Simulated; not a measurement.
Timings for ZnSn31O63: PBE, HSE06 and more

The system is a supercell of composition ZnSn31O63 with a charge of −1 per cell. A run at the HSE06 level (95 atoms, 1×1×1 k mesh) finished in 60 s, on one NVIDIA H100 GPU and 4 threads of an AMD EPYC 7R13 (Zen 3), building on an earlier run.

Cell: 95 atoms, edges of 11.626, 11.626 and 13.654 Å, angles of 54°, 54° and 71.9°, 12.71 Å³ per atom. Single points with forces, run with an electronic-structure code. Settings: a 1×1×1 k mesh; spin-polarised; total moment held. Each run used one NVIDIA H100 GPU and 4 threads of an AMD EPYC 7R13 (Zen 3).

Method  Basis                         Gap (eV)  Largest force (eV/Å)  Net moment (μB)  Wall time  Notes
PBE     PAW (an earlier set), 420 eV  0.04      0.017                 1.00             2.3 s      started from an earlier run
r²SCAN  PAW (an earlier set), 500 eV  0.08      0.233                 1.00             5.0 s
HSE06   PAW (an earlier set), 420 eV  0.28      0.481                 1.00             60 s       started from an earlier run; also populations, field gradients and analysis of states

No ratio to PBE is drawn for r²SCAN or HSE06, since the runs differ in settings. From PBE to HSE06 the gap goes from 0.04 to 0.28 eV. At one k point in this cell, the results of HSE06 may be off.

Times are wall-clock times, each measured once on a host shared with other jobs, which makes it rough. Other jobs may have used the GPU too. The times of the program are those of a development build of December 2026. With spin, its times can include a search for a lower state. Gaps lie between the cell's highest filled and lowest empty level on the k mesh. The results hold for the settings shown, and need not be converged.
